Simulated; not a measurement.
# CH5FSi2: results and run times by method

CH5FSi2 (SMILES F[Si]C[SiH3]) has 9 atoms, and is taken here as neutral and with spin multiplicity 3, which need not be its ground state. A run at the PBE0/def2-TZVPD level (208 basis functions) needed 15 s, on 1 thread of an Intel Xeon Platinum 8488C (Sapphire Rapids). Every run below took under a minute.

Neighbour distances: Si–F 1.65 Å, Si–C 1.90 Å, Si–H 1.49 Å, C–H 1.10 to 1.11 Å. Single point, run with an electronic-structure code. Settings: def2-TZVPD (208 functions); unrestricted. PBE0 took 15 s on 1 thread of an Intel Xeon Platinum 8488C (Sapphire Rapids). Result: energy −719.57762 hartree.

Another geometry was used too. Neighbour distances: Si–F 1.66 Å, Si–C 1.90 Å, Si–H 1.47 Å, C–H 1.09 Å. Single point, computed with an electronic-structure code. Settings: def2-SVP (89 functions); unrestricted; no search from other starts. r²SCAN-D4 took 3.9 s on 1 thread of an Intel Xeon Platinum 8488C (Sapphire Rapids). Result: energy −719.46873 hartree.

The PBE0/def2-TZVPD run was launched with `dft run input.yaml --threads 1 --pin off --max-ram 2610MiB --events-out events.jsonl --progress --plain --runs-dir runs`.

Each time is the wall time of a single run on a host shared with other jobs, which makes it rough. The times of the program are those of a development build of December 2026. Unless noted, its times include a search for a lower state from other starts. The results hold for the settings shown, and need not be converged.
